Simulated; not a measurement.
# Timings for C6H6S: HF and r²SCAN

C6H6S (SMILES C#CC(=C)C=CS) has 13 atoms, and is taken here as neutral and with spin multiplicity 1. A run at the r²SCAN-D4/def2-SVP level (132 basis functions) needed 3.9 s, on 2 threads of an Arm Neoverse V1.

Neighbour distances: C–S 1.76 Å, C–C 1.20 to 1.45 Å, S–H 1.33 Å, C–H 1.05 to 1.08 Å. Single points, run with an electronic-structure code. Each run used 2 threads of an Arm Neoverse V1.
- r²SCAN-D4 (def2-SVP, 132 functions; no search from other starts): 3.9 s; energy −629.86297 hartree, HOMO–LUMO gap 3.45 eV
- HF (STO-3G, 45 functions): 0.28 s; energy −620.92607 hartree

No cost ratio is given, since the runs differ in settings.

The r²SCAN-D4/def2-SVP run was launched with `dft run input.yaml --threads 2 --pin off --max-ram 5220MiB --events-out events.jsonl --progress --plain --runs-dir runs`.

Times are wall-clock times, each measured once on a host shared with other jobs, which makes it rough. The program was a development build of December 2026, and later builds may differ in speed. Unless noted, its times include a search for a lower state from other starts. Results belong to these settings; their convergence is not shown here.
